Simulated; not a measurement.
# What r²SCAN and CCSD(T) cost for AlSiNH5ClF

AlSiNH5ClF (SMILES [F][Al]([Cl])[NH2+][SiH3]) has 10 atoms, and is taken here with a charge of +1 and with spin multiplicity 1. A run at the CCSD(T)/def2-SVP level (107 basis functions) took 7.2 s, on 2 threads of an Intel Xeon 6975P-C (Granite Rapids). Every run below took under a minute.

Neighbour distances include: Al–Cl 2.04 Å, Al–F 1.64 Å, Si–N 1.90 Å, Al–N 1.92 Å. Single points, run with an electronic-structure code. Each run used 2 threads of an Intel Xeon 6975P-C (Granite Rapids).
- PBE0 (def2-TZVPD, 254 functions; also forces): 11 s; energy −1149.21086 hartree, HOMO–LUMO gap 7.94 eV
- MP2 (def2-TZVPP, 258 functions; 17 frozen orbitals): 7.2 s; energy −1148.06660 hartree, correlation energy −0.84252 hartree
- CCSD(T) (def2-SVP, 107 functions; 17 frozen orbitals): 7.2 s; energy −1147.38767 hartree, correlation energy −0.70842 hartree

No ratio to PBE0/def2-TZVPD is drawn for MP2/def2-TZVPP or CCSD(T)/def2-SVP, since the runs differ in settings.

Another geometry was used too. Neighbour distances include: Al–Cl 1.99 Å, Al–F 1.63 Å, Si–N 1.89 Å, Al–N 1.95 Å. Single point, run with an electronic-structure code. Settings: def2-SVP (107 functions); no search from other starts. r²SCAN-D4 took 1.7 s on 2 threads of an Intel Xeon 6975P-C (Granite Rapids). Result: energy −1149.06406 hartree, HOMO–LUMO gap 6.90 eV.

The CCSD(T)/def2-SVP run was launched with `dft run input.yaml --threads 2 --pin off --max-ram 4350MiB --events-out events.jsonl --progress --plain --runs-dir runs`.

Times are wall-clock times, each measured once on a shared host, where other jobs can slow it. The program was a development build of December 2026, and later builds may differ in speed. Unless noted, its times include a search for a lower state from other starts. Results belong to these settings; their convergence is not shown here.
